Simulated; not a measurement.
How long does CCSD(T) take for Mg2Al3?

Mg2Al3 has 5 atoms, and is taken here with a charge of +1 and with spin multiplicity 1. A run at the CCSD(T)/def2-TZVPP level (190 basis functions) took 46 s, on 4 threads of an Arm Neoverse V2, building on an earlier run.

Neighbour distances: Al–Al 2.53 to 2.91 Å, Mg–Al 2.76 to 3.18 Å. Single points, computed with an electronic-structure code. Settings: no search from other starts. Each run used 4 threads of an Arm Neoverse V2.

Method     Basis                       Energy (hartree)  Correlation energy (hartree)  HOMO–LUMO gap (eV)  Wall time  Notes
PBE-D4     def2-TZVP (175 functions)   −1126.57957       –                             0.45                2.1 s      started from an earlier run; also forces
r²SCAN-D4  def2-TZVP (175 functions)   −1127.06196       –                             0.57                4.1 s      started from an earlier run
HF         STO-3G (45 functions)       −1110.84519       –                             5.96                0.20 s
LC-ωPBE    def2-TZVP (175 functions)   −1126.72792       –                             5.14                3.9 s      started from an earlier run
PBE0-D4    def2-TZVP (175 functions)   −1126.66446       –                             1.66                3.2 s      started from an earlier run
ωB97X-V    def2-TZVP (175 functions)   −1126.97023       –                             4.94                8.5 s      started from an earlier run
PBE-QIDH   def2-TZVP (175 functions)   −1126.30217       –                             –                   4.9 s      17 frozen orbitals; started from an earlier run
MP2        def2-TZVP (175 functions)   −1125.30510       −0.59532                      –                   3.1 s      17 frozen orbitals; started from an earlier run
CCSD(T)    def2-TZVPP (190 functions)  −1125.36963       −0.65972                      –                   46 s       17 frozen orbitals; started from an earlier run

No ratio to PBE-D4/def2-TZVP is drawn for the higher levels, since the runs differ in settings.

The CCSD(T)/def2-TZVPP run was launched with:
    dft run in.yaml --threads 4 --pin off --events-out ev --progress --plain --max-ram 4787MiB

Times are wall-clock times, each measured once on a host shared with other jobs, which makes it rough. The times of the program are those of a development build of December 2026. Results belong to these settings; their convergence is not shown here.
